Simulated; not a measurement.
# How long does CCSD(T) take for SnSe2?

SnSe2 has 3 atoms, and is taken here with a charge of −1 and with spin multiplicity 2. A run at the CCSD(T)/def2-SVPD level (114 basis functions) took 25 s, on 2 threads of an Arm Neoverse V2, building on an earlier run. Every run below took under a minute.

Neighbour distances: Sn–Se 2.43 Å. Single points, run with an electronic-structure code. Settings: unrestricted; no search from other starts; core potential; started from an earlier run. Each run used 2 threads of an Arm Neoverse V2.

| Method | Basis | Energy (hartree) | Correlation energy (hartree) | Wall time | Notes |
| --- | --- | --- | --- | --- | --- |
| PBE-D4 | def2-TZVPD (170 functions) | −5016.85678 | – | 6.5 s | also forces |
| r²SCAN-D4 | def2-TZVPD (170 functions) | −5017.63011 | – | 14 s |  |
| CAM-B3LYP-D4 | def2-TZVPD (170 functions) | −5017.79436 | – | 13 s |  |
| PBE0-D4 | def2-TZVPD (170 functions) | −5017.00932 | – | 11 s |  |
| ωB97M-V | def2-TZVPD (170 functions) | −5017.24592 | – | 35 s |  |
| PBE-QIDH | def2-TZVPD (170 functions) | −5016.16846 | – | 15 s | 22 frozen orbitals |
| MP2 | def2-TZVPD (170 functions) | −5014.01899 | −0.83734 | 11 s | 22 frozen orbitals |
| RPA@PBE | def2-TZVPD (170 functions) | −5014.33132 | −1.20998 | 12 s | 22 frozen orbitals |
| CCSD(T) | def2-SVPD (114 functions) | −5013.18447 | −0.59997 | 25 s | 22 frozen orbitals |

No ratio to PBE-D4/def2-TZVPD is drawn for the higher levels, since the runs differ in settings.

The CCSD(T)/def2-SVPD run was launched with `dft run in.yaml --threads 2 --pin off --events-out ev --progress --plain --max-ram 4352MiB`.

Times are wall-clock times, each measured once on a shared host, where other jobs can slow it. The program was a development build of December 2026, and later builds may differ in speed. Results belong to these settings; their convergence is not shown here.
